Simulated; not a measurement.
# What PBE and PBE0 cost for In9N9H24

In9N9H24 has 42 atoms, and is taken here as neutral and with spin multiplicity 1. A run at the PBE0-D4/def2-TZVP level (873 basis functions) finished in 15 s, on one NVIDIA H100 GPU and 2 threads of an AMD EPYC 7R13 (Zen 3), building on an earlier run. Every run below took under a minute.

Neighbour distances: In–N 2.18 to 2.28 Å, In–H 1.74 Å, N–H 1.03 to 1.04 Å. Single points, run with an electronic-structure code. Settings: def2-TZVP (873 functions); no search from other starts; density fitting; core potential; started from an earlier run. Each run used one NVIDIA H100 GPU and 2 threads of an AMD EPYC 7R13 (Zen 3).

| Method | Energy (hartree) | HOMO–LUMO gap (eV) | Dipole (D) | Wall time | Notes |
| --- | --- | --- | --- | --- | --- |
| PBE-D4 | −2218.41289 | 3.73 | – | 11 s |  |
| r²SCAN-D4 | −2219.37228 | 4.16 | – | 13 s |  |
| PBE0-D4 | −2218.43280 | 5.72 | 3.45 | 15 s | also forces |

No ratio to PBE-D4 is drawn for r²SCAN-D4 or PBE0-D4, because of different settings or a start from an earlier run.

The PBE0-D4 run was launched with `dft run in.yaml --threads 2 --pin off --events-out ev --progress --plain --max-ram 32768MiB --backend cuda --devices 0, --max-vram 18GiB`.

Times are wall-clock times, each measured once on a shared host, where other jobs can slow it. Other jobs may have used the GPU too. The program was a development build of December 2026, and later builds may differ in speed. Results belong to these settings; their convergence is not shown here.
